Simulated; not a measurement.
# The cost of calculations on CsGeBiS4

The system is a periodic cell of composition CsGeBiS4. A run at the r²SCAN level (28 atoms, 5×4×2 k mesh) took 60 s, on 4 threads of an Intel Xeon Platinum 8559C (Emerald Rapids).

Starting cell: 28 atoms, space group P2_1/c, edges of 6.547, 6.928 and 18.888 Å, angles of 90°, 110.2° and 90°, 28.72 Å³ per atom. Relaxation of the atoms, computed with an electronic-structure code. Further output: populations and field gradients. Settings: plane waves to 420 eV with PAW; a 5×4×2 k mesh; no spin polarisation. PBE took 2.4 min on 4 threads of an Intel Xeon Platinum 8559C (Emerald Rapids). Result: gap 1.90 eV.

Cell: 28 atoms, space group P2_1/c, edges of 6.547, 6.928 and 18.888 Å, angles of 90°, 110.2° and 90°, 28.72 Å³ per atom. Single point with forces, stress, populations and field gradients, computed with an electronic-structure code. Settings: plane waves to 500 eV with PAW; a 5×4×2 k mesh; no spin polarisation. r²SCAN took 60 s on 4 threads of an Intel Xeon Platinum 8559C (Emerald Rapids). Result: gap 2.17 eV, pressure −0.3 GPa, largest force 0.304 eV/Å.

The r²SCAN run was launched with `dft run input.yaml --threads 4 --pin off --max-ram 8192MiB --backend cpu --events-out ev --progress --plain --runs-dir out`.

Times are wall-clock times, each measured once on a host shared with other jobs, which makes it rough. The program was a development build of December 2026, and later builds may differ in speed. Gaps are read on the k mesh, which can miss the band edges. The results hold for the settings shown, and need not be converged.
